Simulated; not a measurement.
# C2H9InP at 11 levels of theory: results, times and hardware

C2H9InP has 13 atoms, and is taken here as neutral and with spin multiplicity 2. A run at the CCSD(T)/def2-SVP level (117 basis functions) took 7.5 s, on 8 threads of an AMD EPYC 9R45 (Zen 5). Every run below took under ten seconds.

Neighbour distances: In–P 2.96 Å, In–C 2.20 Å, P–H 1.42 Å, C–H 1.10 Å. Single points, computed with an electronic-structure code. Settings: def2-SVP (117 functions); unrestricted; core potential. Hardware for each run: 8 threads of an AMD EPYC 9R45 (Zen 5).

| Method | Energy (hartree) | Correlation energy (hartree) | Wall time | Notes |
| --- | --- | --- | --- | --- |
| BLYP | −612.76786 | – | 0.54 s |  |
| PBE | −612.60012 | – | 0.50 s |  |
| r²SCAN | −612.87771 | – | 1.1 s |  |
| HF | −610.70650 | – | 0.50 s |  |
| B3LYP | −612.98120 | – | 0.72 s |  |
| PBE0-D4 | −612.66254 | – | 0.74 s |  |
| ωB97M-V | −612.73787 | – | 2.5 s |  |
| B2PLYP | −612.36548 | – | 0.84 s | 11 frozen orbitals |
| MP2 | −611.21688 | −0.51038 | 0.46 s | 11 frozen orbitals |
| RPA@PBE | −611.58754 | −0.92785 | 1.1 s | 11 frozen orbitals |
| CCSD(T) | −611.30230 | −0.59580 | 7.5 s | 11 frozen orbitals |

No ratio to PBE is drawn for the higher levels, because of different settings or searches for a lower state. MP2 gives 86 % of the correlation energy of CCSD(T).

The CCSD(T) run was launched with `dft run in.yaml --threads 8 --pin off --max-ram 17400MiB --events-out events.jsonl --progress --plain --runs-dir runs`.

Each time is the wall time of a single run on a host shared with other jobs, which makes it rough. The program was a development build of December 2026, and later builds may differ in speed. Unless noted, its times include a search for a lower state from other starts. The results hold for the settings shown, and need not be converged.
